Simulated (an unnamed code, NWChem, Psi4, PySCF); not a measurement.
# Timings for CsCl: PBE, CCSDT and more

CsCl (SMILES [Cl][Cs]) has 2 atoms, and is taken here as neutral and with spin multiplicity 3, which need not be its ground state. A run at the CCSDT/ANO-RCC-VDZP level (65 basis functions) took 65 s in the unnamed code, on 1 thread of an Arm Neoverse V1.

Neighbour distances: Cs–Cl 2.91 Å. Single points, computed with the unnamed code. Each one ran with 1 thread of an Arm Neoverse V1.

| Method | Basis | Energy (hartree) | Correlation energy (hartree) | Wall time | Notes |
| --- | --- | --- | --- | --- | --- |
| PBE | def2-TZVPP (78 functions) | −480.09236 | – | 19 s | unrestricted; core potential |
| revPBE | def2-TZVPP (78 functions) | −480.22136 | – | 20 s | unrestricted; core potential |
| r²SCAN | def2-TZVPP (78 functions) | −480.25143 | – | 95 s | unrestricted; core potential |
| HF | def2-TZVPP (78 functions) | −479.30548 | – | 3.9 s | unrestricted; core potential |
| B3LYP | def2-TZVPP (78 functions) | −480.29927 | – | 21 s | unrestricted; core potential |
| HSE06 | def2-TZVPP (78 functions) | −480.11297 | – | 22 s | unrestricted; core potential |
| PBE0 | def2-TZVPP (78 functions) | −480.12189 | – | 23 s | unrestricted; core potential |
| PBE-QIDH | def2-TZVPP (78 functions) | −479.98916 | – | 32 s | 5 frozen orbitals; unrestricted; core potential |
| MP2 | def2-TZVPP (78 functions) | −479.61230 | −0.30682 | 4.5 s | 5 frozen orbitals; unrestricted; core potential |
| RPA@PBE | def2-TZVPP (78 functions) | −479.82539 | −0.53835 | 44 s | 5 frozen orbitals; unrestricted; core potential |
| CCSD(T) | def2-TZVPP (78 functions) | −479.65832 | −0.35284 | 13 s | 5 frozen orbitals; unrestricted; core potential |
| CCSDT | ANO-RCC-VDZP (65 functions) | −8244.08341 | −0.14331 | 65 s | 32 frozen orbitals; restricted open-shell; scalar-relativistic |

No ratio to PBE/def2-TZVPP is drawn for the higher levels, because of different settings or searches for a lower state. MP2/def2-TZVPP gives 87 % of the correlation energy of CCSD(T)/def2-TZVPP.

The geometry is the same as above. Single points, computed with Psi4 1.11. Settings: def2-TZVPP (78 functions); unrestricted; core potential.

| Method | Energy (hartree) | Correlation energy (hartree) | Dipole (D) | Hardware | Notes |
| --- | --- | --- | --- | --- | --- |
| revPBE | −480.21739 | – | 0.85 | 1 thread, Intel Xeon 6975P-C (Granite Rapids) | also forces |
| M06-L | −480.23867 | – | 2.30 | 1 thread, Intel Xeon 6975P-C (Granite Rapids) | also forces |
| HF | −479.30548 | – | 2.82 | 1 thread, AMD EPYC 7R43 (Zen 3) | also forces |
| B3LYP | −480.29537 | – | 1.01 | 1 thread, Intel Xeon 6975P-C (Granite Rapids) | also forces |
| DSD-PBEP86 | −479.87854 | – | – | 1 thread, Intel Xeon 6975P-C (Granite Rapids) | 5 frozen orbitals; density fitting for correlation |
| MP2 | −479.61230 | −0.30682 | – | 1 thread, AMD EPYC 7R43 (Zen 3) | 5 frozen orbitals |
| MP3 | −479.64519 | −0.33970 | – | 1 thread, Intel Xeon 6975P-C (Granite Rapids) | 5 frozen orbitals |
| CCSD(T) | −479.65832 | −0.35284 | – | 1 thread, AMD EPYC 7R43 (Zen 3) | 5 frozen orbitals |

MP2 gives 87 % of the correlation energy of CCSD(T).

The geometry is the same as above. Single points, computed with PySCF 2.14.0. Settings: def2-TZVPP (78 functions); unrestricted; core potential. Hardware for each run: 1 thread of an Arm Neoverse V2.

| Method | Energy (hartree) | Correlation energy (hartree) | Dipole (D) | Notes |
| --- | --- | --- | --- | --- |
| PBE | −480.08820 | – | 0.75 |  |
| r²SCAN | −480.24698 | – | 1.28 |  |
| PBE0 | −480.11902 | – | 1.05 |  |
| B2PLYP | −480.07260 | – | – | 5 frozen orbitals |
| CCSD(T) | −479.65832 | −0.35284 | – | 5 frozen orbitals |

The geometry is the same as above. Single points, run with NWChem 7.3.0. Settings: def2-TZVPP (78 functions); unrestricted; core potential.

| Method | Energy (hartree) | Correlation energy (hartree) | Dipole (D) | Hardware | Notes |
| --- | --- | --- | --- | --- | --- |
| revPBE | −480.22136 | – | – | 1 thread, Intel Xeon 6975P-C (Granite Rapids) |  |
| r²SCAN | −480.25143 | – | 1.35 | 1 thread, Intel Xeon 6975P-C (Granite Rapids) |  |
| HF | −479.30548 | – | 2.82 | 1 thread, Intel Xeon Platinum 8259CL (Cascade Lake) |  |
| B3LYP | −480.29927 | – | 1.16 | 1 thread, Intel Xeon 6975P-C (Granite Rapids) |  |
| B2PLYP | −480.07576 | – | – | 1 thread, Intel Xeon 6975P-C (Granite Rapids) | 5 frozen orbitals |
| MP2 | −479.61230 | −0.30682 | – | 1 thread, Intel Xeon Platinum 8259CL (Cascade Lake) | 5 frozen orbitals |
| MP3 | −479.64519 | −0.33970 | – | 1 thread, Intel Xeon 6975P-C (Granite Rapids) | 5 frozen orbitals |
| CCSD(T) | −479.65832 | −0.35284 | – | 1 thread, AMD EPYC 9R45 (Zen 5) | 5 frozen orbitals |

MP2 gives 87 % of the correlation energy of CCSD(T).

The CCSDT/ANO-RCC-VDZP run was launched with `dft run in.yaml --threads 1 --pin off --max-ram 2610MiB --events-out events.jsonl --progress --plain --runs-dir runs`.

Each time is the wall time of a single run on a shared host, where other jobs can slow it. The unnamed code was a development build of December 2026, and later builds may differ in speed. Unless noted, its times include a search for a lower state from other starts. Results belong to these settings; their convergence is not shown here.
